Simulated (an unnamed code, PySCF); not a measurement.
# C5H12N2: results and run times by method

C5H12N2 (SMILES [H]N=CCCN(C)C) has 19 atoms, and is taken here as neutral and with spin multiplicity 1. An NMR calculation at the PBE0/pcSseg-1 level (179 basis functions) finished in 20 s in PySCF, on 1 thread of an Intel Xeon 6975P-C (Granite Rapids).

Neighbour distances: C–N 1.25 to 1.45 Å, C–C 1.49 to 1.53 Å, N–H 1.02 Å, C–H 1.09 to 1.11 Å. NMR calculations, run with PySCF 2.14.0 (with in-house routines). Settings: density fitting. Hardware for each run: 1 thread of an Intel Xeon 6975P-C (Granite Rapids).

| Method | Basis | Mean C shielding (ppm) | Mean H shielding (ppm) | HOMO–LUMO gap (eV) | Wall time | Notes |
| --- | --- | --- | --- | --- | --- | --- |
| LDA | pcSseg-0 (87 functions) | 112.9 | 28.95 | 3.39 | 7.8 s | also field gradients and a triplet excitation |
| LC-ωPBE | pcSseg-1 (179 functions) | 116.3 | 28.31 | 11.52 | 36 s | also fields on a grid |
| PBE0 | pcSseg-1 (179 functions) | 111.8 | 28.21 | 6.34 | 20 s | also field gradients |

No ratio to LDA/pcSseg-0 is drawn for LC-ωPBE/pcSseg-1 or PBE0/pcSseg-1, since the runs differ in settings.

Another geometry was used too. Neighbour distances: C–N 1.25 to 1.45 Å, C–C 1.49 to 1.55 Å, N–H 1.02 Å, C–H 1.09 to 1.10 Å. Single point, computed with the unnamed code. Settings: def2-SVP (158 functions); no search from other starts. r²SCAN-D4 result: energy −306.80441 hartree.

The r²SCAN-D4/def2-SVP run was launched with `dft run input.yaml --threads 4 --pin off --max-ram 7830MiB --events-out events.jsonl --progress --plain --runs-dir runs`.

Each time is the wall time of a single run on a host shared with other jobs, which makes it rough. Results belong to these settings; their convergence is not shown here.
